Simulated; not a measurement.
# C2H5Ga at 11 levels of theory: results, times and hardware

C2H5Ga has 8 atoms, and is taken here as neutral and with spin multiplicity 1. A run at the CCSD(T)/def2-TZVP level (140 basis functions) took 28 s, on 1 thread of an Intel Xeon Platinum 8259CL (Cascade Lake).

Neighbour distances: Ga–C 1.77 to 1.93 Å, C–H 1.09 to 1.10 Å. Single points, computed with an electronic-structure code. Settings: def2-TZVP (140 functions). Each run used 1 thread of an Intel Xeon Platinum 8259CL (Cascade Lake).

| Method | Energy (hartree) | Correlation energy (hartree) | Wall time | Notes |
| --- | --- | --- | --- | --- |
| PBE | −2003.62906 | – | 2.8 s |  |
| SVWN5 | −2000.26210 | – | 1.7 s |  |
| r²SCAN | −2003.96992 | – | 5.4 s |  |
| HF | −2001.83928 | – | 1.6 s |  |
| B3LYP | −2004.09018 | – | 3.9 s |  |
| PBE0-D4 | −2003.68077 | – | 4.2 s |  |
| ωB97M-V | −2003.87540 | – | 12 s |  |
| B2PLYP | −2003.58614 | – | 6.9 s | 11 frozen orbitals |
| MP2 | −2002.40692 | −0.56761 | 3.9 s | 11 frozen orbitals |
| RPA@PBE | −2002.70853 | −0.91519 | 6.9 s | 11 frozen orbitals |
| CCSD(T) | −2002.45320 | −0.61389 | 28 s | 11 frozen orbitals |

With matching settings and hardware, B2PLYP took about 2.5 times as long as PBE, MP2 about 1.4 times and RPA@PBE about 2.5 times. No ratio to PBE is drawn for CCSD(T), since the runs differ in settings. MP2 gives 92 % of the correlation energy of CCSD(T).

The CCSD(T) run was launched with `dft run run.yaml --threads 1 --pin off --max-ram 3480MiB --events-out events.jsonl --progress --plain --runs-dir runs`.

Each time is the wall time of a single run on a shared host, where other jobs can slow it. The program was a development build of December 2026, and later builds may differ in speed. Unless noted, its times include a search for a lower state from other starts. The results hold for the settings shown, and need not be converged.
